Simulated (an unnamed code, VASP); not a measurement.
# Timings for BC50H36: HSE06

The system is a wire of composition BC50H36. A run at the HSE06 level (87 atoms, 1×1×1 k mesh) needed 51 min in VASP, with 8 MPI ranks on an Intel Xeon Platinum 8488C (Sapphire Rapids).

Starting cell: 87 atoms, edges of 18.200, 18.200 and 7.539 Å, angles of 90°. Relaxation of the atoms, run with the unnamed code. Further output: populations. Settings: plane waves to 420 eV with PAW; a 1×1×2 k mesh; spin-polarised; PBEsol. Result: no gap.

Cell: 87 atoms, edges of 18.200, 18.200 and 7.539 Å, angles of 90°. Its atoms' positions may differ from those above. Single point with forces, stress and populations, computed with VASP 6.6.1. Settings: plane waves to 520 eV with PAW (B, C, H); a 1×1×1 k mesh; spin-polarised. HSE06 (PRECFOCK = Fast) took 51 min with 8 MPI ranks on an Intel Xeon Platinum 8488C (Sapphire Rapids). Result: gap 0.88 eV, largest force 1.474 eV/Å, net moment 1.00 μB.

The forces show that the atoms are well away from equilibrium. The time of HSE06 includes a first step with PBE, which took 6.6 min.

Each step of the HSE06 run was launched with `mpirun -np 8 vasp_gam > vasp.out`.

Times are wall-clock times, each measured once on a shared host, where other jobs can slow it. Gaps lie between the cell's highest filled and lowest empty level on the k mesh. The 1×1×1 mesh is coarse, and a denser one would cost more. Some runs may not have reached the lowest state. Results belong to these settings; their convergence is not shown here.
